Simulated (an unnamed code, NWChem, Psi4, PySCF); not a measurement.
# SnH3: results and run times by method

SnH3 has 4 atoms, and is taken here as neutral and with spin multiplicity 2. A run at the full CI/def2-SVP level (41 basis functions) finished in 13 s in the unnamed code, on one NVIDIA H100 GPU and 2 threads of an AMD EPYC 7R13 (Zen 3).

Neighbour distances: Sn–H 1.71 Å. The geometry need not be a minimum. Single points, computed with the unnamed code. Settings: core potential.

| Method | Basis | Energy (hartree) | Correlation energy (hartree) | Wall time | Hardware | Notes |
| --- | --- | --- | --- | --- | --- | --- |
| PBE | def2-SVP (41 functions) | −216.01600 | – | 0.66 s | 1 thread, AMD EPYC 7R13 (Zen 3) | unrestricted |
| r²SCAN | def2-SVP (41 functions) | −216.10834 | – | 1.4 s | 1 thread, AMD EPYC 7R13 (Zen 3) | unrestricted |
| HF | def2-SVP (41 functions) | −215.03860 | – | 0.33 s | 1 thread, AMD EPYC 7R13 (Zen 3) | unrestricted |
| B3LYP | def2-SVP (41 functions) | −216.10831 | – | 1.0 s | 1 thread, AMD EPYC 7R13 (Zen 3) | unrestricted |
| PBE0 | def2-SVP (41 functions) | −216.03198 | – | 0.97 s | 1 thread, AMD EPYC 7R13 (Zen 3) | unrestricted |
| ωB97M-V | def2-SVP (41 functions) | −215.96497 | – | 3.6 s | 1 thread, AMD EPYC 7R13 (Zen 3) | unrestricted |
| B2PLYP | def2-SVP (41 functions) | −215.73690 | – | 1.0 s | 1 thread, AMD EPYC 7R13 (Zen 3) | 9 frozen orbitals; unrestricted |
| RPA@PBE | def2-SVP (41 functions) | −215.21168 | −0.19271 | 0.94 s | 1 thread, AMD EPYC 7R13 (Zen 3) | 9 frozen orbitals; unrestricted |
| SC-NEVPT2(3,3) | def2-SVP (41 functions) | −215.12177 | – | 0.84 s | 1 thread, AMD EPYC 7R13 (Zen 3) | frozen core; restricted open-shell |
| CCSD(T) | def2-SVP (41 functions) | −215.14705 | −0.10845 | 0.94 s | 1 thread, AMD EPYC 7R13 (Zen 3) | 9 frozen orbitals; unrestricted |
| CCSD(T) | def2-TZVPP (92 functions) | −215.17946 | −0.13078 | 3.8 s | 1 thread, AMD EPYC 7R13 (Zen 3) | 9 frozen orbitals; unrestricted |
| CCSDT(Q) | def2-SVP (41 functions) | −215.14768 | −0.10908 | 6.5 s | 1 thread, AMD EPYC 7R13 (Zen 3) | 9 frozen orbitals; unrestricted |
| CCSDTQ | def2-SVP (41 functions) | −215.14769 | −0.10909 | 12 s | 1 × NVIDIA H100 + 2 threads, AMD EPYC 7R13 (Zen 3) | 9 frozen orbitals; unrestricted |
| full CI | def2-SVP (41 functions) | −215.14741 | – | 13 s | 1 × NVIDIA H100 + 2 threads, AMD EPYC 7R13 (Zen 3) | 9 frozen orbitals; restricted open-shell |

No ratio to PBE/def2-SVP is drawn for the higher levels, because of different hardware or settings or searches for a lower state. CCSDTQ/def2-SVP lies 0.64 millihartree below CCSD(T)/def2-SVP.

Neighbour distances: Sn–H 1.71 Å. Single points, computed with PySCF 2.14.0. Settings: SBKJC (14 functions); unrestricted; core potential. Hardware for each run: 1 thread of an Arm Neoverse V2.

| Method | Energy (hartree) | Correlation energy (hartree) | Dipole (D) |
| --- | --- | --- | --- |
| PBE | −5.12367 | – | 0.11 |
| r²SCAN | −5.12677 | – | 0.02 |
| PBE0 | −5.12152 | – | 0.01 |
| B2PLYP | −5.06731 | – | – |
| MP2 | −4.98844 | −0.04202 | – |
| CISD | −5.00588 | −0.05947 | – |
| CCSD(T) | −5.00833 | −0.06191 | – |
| CCSDT | −5.00868 | −0.06226 | – |

No ratio to PBE is drawn for the higher levels, because of a very short run.

The geometry is the same as just above. Single points, computed with Psi4 1.11. Settings: unrestricted; core potential.

| Method | Basis | Energy (hartree) | Correlation energy (hartree) | Dipole (D) | Hardware | Notes |
| --- | --- | --- | --- | --- | --- | --- |
| BLYP | def2-TZVP (68 functions) | −215.97926 | – | 0.34 | 1 thread, Intel Xeon 6975P-C (Granite Rapids) |  |
| r²SCAN | def2-TZVP (68 functions) | −216.11878 | – | 0.31 | 1 thread, Intel Xeon 6975P-C (Granite Rapids) | also forces |
| HF | def2-SVP (41 functions) | −215.03860 | – | 0.46 | 1 thread, Intel Xeon Platinum 8581C (Emerald Rapids) |  |
| B3LYP | def2-TZVP (68 functions) | −216.12013 | – | 0.35 | 1 thread, Intel Xeon 6975P-C (Granite Rapids) |  |
| CCSD | def2-SVP (41 functions) | −215.17245 | −0.13390 | – | 1 thread, Intel Xeon 6975P-C (Granite Rapids) | 4 frozen orbitals; density fitting |

With matching settings and hardware, B3LYP/def2-TZVP took about as long as BLYP/def2-TZVP. No ratio to BLYP/def2-TZVP is drawn for r²SCAN/def2-TZVP or CCSD/def2-SVP, since the runs differ in settings.

The geometry is the same as just above. Single points, computed with NWChem 7.3.0. Settings: unrestricted; core potential. Each run used 1 thread of an Intel Xeon Platinum 8488C (Sapphire Rapids).

| Method | Basis | Energy (hartree) | Correlation energy (hartree) | Dipole (D) | Notes |
| --- | --- | --- | --- | --- | --- |
| BLYP | def2-TZVP (68 functions) | −215.97926 | – | 0.34 | also forces |
| r²SCAN | def2-SVP (41 functions) | −216.10834 | – | – | also forces |
| HF | def2-SVP (41 functions) | −215.03860 | – | 0.46 | also forces |
| PBE0 | def2-SVP (41 functions) | −216.03198 | – | 0.25 | also forces |
| CCSD(T) | def2-SVP (41 functions) | −215.17552 | −0.13692 | – | 4 frozen orbitals |

With matching settings and hardware, PBE0/def2-SVP took about 0.69 times as long as r²SCAN/def2-SVP. A ratio under one can come from fewer iterations or a quieter host. No ratio to r²SCAN/def2-SVP is drawn for CCSD(T)/def2-SVP, since the runs differ in settings.

The full CI/def2-SVP run was launched with `dft run in.yaml --threads 2 --pin off --events-out ev --progress --plain --max-ram 24576MiB --backend cuda --devices 0, --max-vram 18GiB`.

Each time is the wall time of a single run on a shared host, where other jobs can slow it. Other jobs may have used the GPU too. The unnamed code was a development build of December 2026, and later builds may differ in speed. Unless noted, its times include a search for a lower state from other starts. Results belong to these settings; their convergence is not shown here.
